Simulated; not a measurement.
# AlSnGeH2O: results and run times by method

AlSnGeH2O has 6 atoms, and is taken here with a charge of +1 and with spin multiplicity 1. A run at the r²SCAN-D4/def2-SVP level (100 basis functions) finished in 2.9 s, on 1 thread of an Intel Xeon Platinum 8375C (Ice Lake). Every run below took under ten seconds.

Neighbour distances include: Al–Sn 2.60 Å, Sn–O 2.44 Å, Ge–O 1.61 Å, Sn–H 1.92 Å. Single points, run with an electronic-structure code. Each run used 1 thread of an Intel Xeon Platinum 8375C (Ice Lake).

| Method | Basis | Energy (hartree) | HOMO–LUMO gap (eV) | Wall time | Notes |
| --- | --- | --- | --- | --- | --- |
| r²SCAN-D4 | def2-SVP (100 functions) | −2609.51451 | 2.48 | 2.9 s | no search from other starts; core potential |
| HF | STO-3G (61 functions) | −8328.88228 | – | 1.3 s |  |

No ratio is drawn from the two times, since the runs differ in settings.

The r²SCAN-D4/def2-SVP run was launched with `dft run input.yaml --threads 1 --pin off --max-ram 2610MiB --events-out events.jsonl --progress --plain --runs-dir runs`.

Times are wall-clock times, each measured once on a host shared with other jobs, which makes it rough. The times of the program are those of a development build of December 2026. Unless noted, its times include a search for a lower state from other starts. The results hold for the settings shown, and need not be converged.
